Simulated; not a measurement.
# Timings for C6H8Se: HF and r²SCAN

C6H8Se (SMILES C1=C[Se]C2(C1)CC2) has 15 atoms, and is taken here as neutral and with spin multiplicity 1. A run at the r²SCAN-D4/def2-SVP level (156 basis functions) needed 2.2 s, on 2 threads of an Intel Xeon 6975P-C (Granite Rapids).

Neighbour distances: C–Se 1.89 to 1.98 Å, C–C 1.32 to 1.52 Å, C–H 1.08 to 1.10 Å. Single points, run with an electronic-structure code. Each run used 2 threads of an Intel Xeon 6975P-C (Granite Rapids).

| Method | Basis | Energy (hartree) | HOMO–LUMO gap (eV) | Wall time | Notes |
| --- | --- | --- | --- | --- | --- |
| r²SCAN-D4 | def2-SVP (156 functions) | −2634.34096 | 3.94 | 2.2 s | no search from other starts |
| HF | STO-3G (56 functions) | −2602.60117 | – | 0.36 s |  |

No cost ratio is given, since the runs differ in settings.

The r²SCAN-D4/def2-SVP run was launched with `dft run input.yaml --threads 2 --pin off --max-ram 5220MiB --events-out events.jsonl --progress --plain --runs-dir runs`.

Times are wall-clock times, each measured once on a host shared with other jobs, which makes it rough. The times of the program are those of a development build of December 2026. Unless noted, its times include a search for a lower state from other starts. The results hold for the settings shown, and need not be converged.
